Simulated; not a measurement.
Timings for VO2: PBE, CCSD(T) and more

VO2 has 3 atoms, and is taken here with a charge of +1 and with spin multiplicity 5, which need not be its ground state. A run at the CCSD(T)/def2-TZVPP level (126 basis functions) needed 15 s, on 4 threads of an Arm Neoverse V1, building on an earlier run. Every run below took under a minute.

Neighbour distances: V–O 1.95 Å, O–O 1.31 Å. Single points, computed with an electronic-structure code. Settings: unrestricted; no search from other starts. Each one ran with 4 threads of an Arm Neoverse V1.

Method      Basis                       Energy (hartree)  Correlation energy (hartree)  Wall time  Notes
BLYP-D4     def2-TZVP (107 functions)   −1094.14970       –                             4.0 s      started from an earlier run
PBE-D4      def2-TZVP (107 functions)   −1093.74732       –                             3.7 s      started from an earlier run
r²SCAN-D4   def2-TZVP (107 functions)   −1094.02481       –                             5.5 s      started from an earlier run
HF          6-31G (45 functions)        −1092.14217       –                             1.4 s
B3LYP-D4    def2-TZVP (107 functions)   −1094.13151       –                             3.4 s      started from an earlier run
r²SCAN0-D4  def2-TZVP (107 functions)   −1093.96992       –                             7.0 s      started from an earlier run
ωB97X-V     def2-TZVP (107 functions)   −1093.92933       –                             13 s       started from an earlier run
PBE-QIDH    def2-TZVP (107 functions)   −1093.58016       –                             3.4 s      7 frozen orbitals; started from an earlier run
MP2         def2-TZVP (107 functions)   −1093.08557       −0.72270                      1.0 s      7 frozen orbitals; started from an earlier run
RPA@PBE     def2-TZVP (107 functions)   −1093.44873       −1.18535                      3.3 s      7 frozen orbitals; started from an earlier run
CCSD(T)     def2-TZVPP (126 functions)  −1093.21261       −0.84497                      15 s       7 frozen orbitals; started from an earlier run

No ratio to PBE-D4/def2-TZVP is drawn for the higher levels, because of different settings or a start from an earlier run.

The CCSD(T)/def2-TZVPP run was launched with:
    dft run in.yaml --threads 4 --pin off --events-out ev --progress --plain --max-ram 3916MiB

Times are wall-clock times, each measured once on a shared host, where other jobs can slow it. The program was a development build of December 2026, and later builds may differ in speed. The results hold for the settings shown, and need not be converged.
